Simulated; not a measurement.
# What HF and r²SCAN cost for CH2OTe

CH2OTe has 5 atoms, and is taken here as neutral and with spin multiplicity 1. A run at the r²SCAN-D4/def2-SVP level (64 basis functions) finished in 0.79 s, on 2 threads of an Intel Xeon at 2.7 GHz. Every run below took under ten seconds.

Neighbour distances: C–Te 2.61 Å, C–O 1.15 Å, Te–H 1.63 Å. Single points, computed with an electronic-structure code. Hardware for each run: 2 threads of an Intel Xeon at 2.7 GHz.
- r²SCAN-D4 (def2-SVP, 64 functions; no search from other starts; core potential): 0.79 s; energy −382.43817 hartree
- HF (STO-3G, 39 functions): 0.34 s; energy −6659.46033 hartree

No ratio is drawn from the two times, since the runs differ in settings.

The r²SCAN-D4/def2-SVP run was launched with `dft run input.yaml --threads 2 --pin off --max-ram 4350MiB --events-out events.jsonl --progress --plain --runs-dir runs`.

Times are wall-clock times, each measured once on a host shared with other jobs, which makes it rough. The program was a development build of December 2026, and later builds may differ in speed. Unless noted, its times include a search for a lower state from other starts. The results hold for the settings shown, and need not be converged.
